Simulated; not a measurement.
# CH5FNSi: results and run times by method

CH5FNSi (SMILES [NH]C[SiH2]F) has 9 atoms, and is taken here as neutral and with spin multiplicity 2. A run at the r²SCAN-D4/def2-SVP level (85 basis functions) took 1.1 s, on 2 threads of an Intel Xeon 6975P-C (Granite Rapids). Every run below took under ten seconds.

Neighbour distances include: Si–F 1.62 Å, Si–C 1.95 Å, C–N 1.38 Å, Si–H 1.45 Å. Single points, computed with an electronic-structure code. Settings: unrestricted. Hardware for each run: 2 threads of an Intel Xeon 6975P-C (Granite Rapids).
- r²SCAN-D4 (def2-SVP, 85 functions; no search from other starts): 1.1 s; energy −484.81722 hartree
- HF (STO-3G, 29 functions): 0.10 s; energy −477.66519 hartree

No ratio is drawn from the two times, since the runs differ in settings.

The r²SCAN-D4/def2-SVP run was launched with `dft run input.yaml --threads 2 --pin off --max-ram 4350MiB --events-out events.jsonl --progress --plain --runs-dir runs`.

Each time is the wall time of a single run on a shared host, where other jobs can slow it. The program was a development build of December 2026, and later builds may differ in speed. Unless noted, its times include a search for a lower state from other starts. Results belong to these settings; their convergence is not shown here.
